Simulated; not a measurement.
# What PBEsol and HSE06 cost for CuZn47O48

The system is a supercell of composition CuZn47O48 with a charge of −1 per cell. A run at the HSE06 level (96 atoms, 1×1×1 shifted k mesh) finished in 39 s, on one NVIDIA GB200 GPU and 8 threads of an Arm Neoverse V2.

Cell: 96 atoms, edges of 9.690, 11.189 and 10.429 Å, angles of 90°, 11.78 Å³ per atom. Single point with forces, populations and analysis of states, run with an electronic-structure code. Settings: plane waves to 420 eV with PAW; a 1×1×1 shifted k mesh; no spin polarisation; symmetry off. HSE06 took 39 s on one NVIDIA GB200 GPU and 8 threads of an Arm Neoverse V2. Result: gap 1.32 eV, largest force 0.535 eV/Å.

The forces show that the atoms are well away from equilibrium.

Starting cell: 96 atoms, edges of 9.690, 11.189 and 10.429 Å, angles of 90°, 11.78 Å³ per atom. Its atoms' positions may differ from those above. Relaxation of the atoms, computed with an electronic-structure code. Further output: populations. Settings: plane waves to 420 eV with PAW; a 1×1×1 shifted k mesh; no spin polarisation; symmetry off. PBEsol took 7.9 s on one NVIDIA GB200 GPU and 8 threads of an Arm Neoverse V2. Result: gap 0.46 eV.

The HSE06 run was launched with `dft run in.yaml --threads 8 --pin off --max-ram 118750MiB --runs-dir r --events-out ev --progress --plain --backend cuda --devices 0, --max-vram 170GiB`.

Times are wall-clock times, each measured once on a shared host, where other jobs can slow it. Other jobs may have used the GPU too. The times of the program are those of a development build of December 2026. Gaps lie between the cell's highest filled and lowest empty level on the k mesh. The results hold for the settings shown, and need not be converged.
